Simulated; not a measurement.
# The cost of calculations on CH7AlSiSn

CH7AlSiSn (SMILES C[SiH]1[AlH][SnH2]1) has 11 atoms, and is taken here as neutral and with spin multiplicity 1. A run at the CCSD(T)/def2-TZVPP level (263 basis functions) finished in 3.2 min, on 4 threads of an Arm Neoverse V1.

Neighbour distances include: Sn–Si 2.64 Å, Al–Sn 2.64 Å, Al–Si 2.38 Å, Si–C 1.88 Å. Single points, run with an electronic-structure code. Settings: core potential. Each one ran with 4 threads of an Arm Neoverse V1.

| Method | Basis | Energy (hartree) | Correlation energy (hartree) | HOMO–LUMO gap (eV) | Dipole (D) | Wall time | Notes |
| --- | --- | --- | --- | --- | --- | --- | --- |
| PBE-D4 | def2-TZVPP (263 functions) | −788.18750 | – | 2.17 | 1.41 | 3.1 s | also forces |
| r²SCAN-D4 | def2-TZVPP (263 functions) | −788.53273 | – | 2.47 | 1.46 | 6.5 s | also forces |
| B3LYP-D4 | def2-TZVPP (263 functions) | −788.66564 | – | 3.37 | 1.51 | 6.5 s | also forces |
| PBE0-D4 | def2-TZVPP (263 functions) | −788.25698 | – | 3.67 | – | 4.0 s |  |
| ωB97X-V | def2-TZVPP (263 functions) | −788.40838 | – | 7.47 | – | 11 s |  |
| B2PLYP | def2-TZVPP (263 functions) | −788.03185 | – | – | – | 7.5 s | 15 frozen orbitals |
| MP2 | def2-QZVPP (489 functions) | −787.09045 | −0.94859 | – | – | 25 s | 15 frozen orbitals |
| CCSD(T) | def2-TZVPP (263 functions) | −786.90639 | −0.78309 | – | – | 3.2 min | 15 frozen orbitals |

On like hardware and at like settings, r²SCAN-D4/def2-TZVPP took about 2.1 times as long as PBE-D4/def2-TZVPP, and B3LYP-D4/def2-TZVPP about 2.1 times. No ratio to PBE-D4/def2-TZVPP is drawn for the other higher levels, since the runs differ in settings.

The CCSD(T)/def2-TZVPP run was launched with `dft run in.yaml --threads 4 --pin off --events-out ev --progress --plain --max-ram 10444MiB`.

Times are wall-clock times, each measured once on a host shared with other jobs, which makes it rough. The program was a development build of December 2026, and later builds may differ in speed. Unless noted, its times include a search for a lower state from other starts. The results hold for the settings shown, and need not be converged.
